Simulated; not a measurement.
# Timings for C2H8N2Sn: HF and r²SCAN

C2H8N2Sn (SMILES C1C[NH2+][SnH-][NH]1) has 13 atoms, and is taken here as neutral and with spin multiplicity 1. A run at the r²SCAN-D4/def2-SVP level (122 basis functions) took 3.9 s, on 2 threads of an Arm Neoverse V1. Every run below took under ten seconds.

Neighbour distances include: Sn–N 2.15 to 2.47 Å, C–N 1.44 to 1.46 Å, C–C 1.54 Å, Sn–H 1.84 Å. Single points, computed with an electronic-structure code. Hardware for each run: 2 threads of an Arm Neoverse V1.

| Method | Basis | Energy (hartree) | HOMO–LUMO gap (eV) | Wall time | Notes |
| --- | --- | --- | --- | --- | --- |
| r²SCAN-D4 | def2-SVP (122 functions) | −404.64676 | 3.39 | 3.9 s | no search from other starts; core potential |
| HF | STO-3G (55 functions) | −6150.22766 | – | 0.64 s |  |

No cost ratio is given, since the runs differ in settings.

The r²SCAN-D4/def2-SVP run was launched with `dft run input.yaml --threads 2 --pin off --max-ram 5220MiB --events-out events.jsonl --progress --plain --runs-dir runs`.

Times are wall-clock times, each measured once on a shared host, where other jobs can slow it. The times of the program are those of a development build of December 2026. Unless noted, its times include a search for a lower state from other starts. The results hold for the settings shown, and need not be converged.
